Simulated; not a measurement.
# The cost of calculations on C51H30N2

C51H30N2 has 83 atoms, and is taken here with a charge of +1 and with spin multiplicity 2. A run at the PBE0-D4/def2-SVP level (892 basis functions) took 21 s, on one NVIDIA H100 GPU and 4 threads of an AMD EPYC 7R13 (Zen 3). Every run below took under a minute.

Neighbour distances: C–N 1.18 to 1.45 Å, C–C 1.23 to 1.43 Å, C–H 1.10 to 1.11 Å. Single points, computed with an electronic-structure code. Settings: def2-SVP (892 functions); unrestricted; no search from other starts; density fitting. Each run used one NVIDIA H100 GPU and 4 threads of an AMD EPYC 7R13 (Zen 3).
- PBE-D4 (started from an earlier run): 10 s; energy −2066.50637 hartree
- revPBE-D4 (started from an earlier run): 10 s; energy −2068.82523 hartree
- PBE0-D4: 21 s; energy −2066.60660 hartree

No ratio to PBE-D4 is drawn for PBE0-D4, since the runs differ in settings.

The PBE0-D4 run was launched with `dft run in.yaml --threads 4 --pin off --events-out ev --progress --plain --max-ram 66560MiB --backend cuda --devices 0, --max-vram 37GiB`.

Each time is the wall time of a single run on a host shared with other jobs, which makes it rough. Other jobs may have used the GPU too. The program was a development build of December 2026, and later builds may differ in speed. Results belong to these settings; their convergence is not shown here.
